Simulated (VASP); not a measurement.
# Timings for FeF2: PBE and r²SCAN

The system is a crystal of composition FeF2. A run at the r²SCAN level (6 atoms, 4×4×6 k mesh) took 5.3 min in VASP, with 1 MPI rank on an Intel Xeon.

Cell: 6 atoms, space group P4_2/mnm, edges of 4.700, 4.700 and 3.310 Å, angles of 90°, 12.19 Å³ per atom. Single points with forces, stress and populations, computed with VASP 6.6.1. Settings: a 4×4×6 k mesh; spin-polarised.

| Method | Basis | Gap (eV) | Pressure (GPa) | Largest force (eV/Å) | Wall time | Hardware | Notes |
| --- | --- | --- | --- | --- | --- | --- | --- |
| PBE | PAW (F, Fe), 600 eV | 0.36 | 2.2 | 0.054 | 1.8 min | 1 MPI rank, AMD EPYC (Zen 5) |  |
| r²SCAN | PAW (F, Fe), 660 eV | 1.18 | −1.9 | 0.042 | 5.3 min | 1 MPI rank, Intel Xeon | also fields on a grid |

No cost ratio is given, since the runs differ in hardware and settings. The time of r²SCAN includes a first step with PBE, which took 1.8 min.

Each step of the r²SCAN run was launched with `mpirun -np 1 vasp_std > vasp.out`.

Times are wall-clock times, each measured once on a host shared with other jobs, which makes it rough. Gaps are read on the k mesh, which can miss the band edges. Results belong to these settings; their convergence is not shown here.
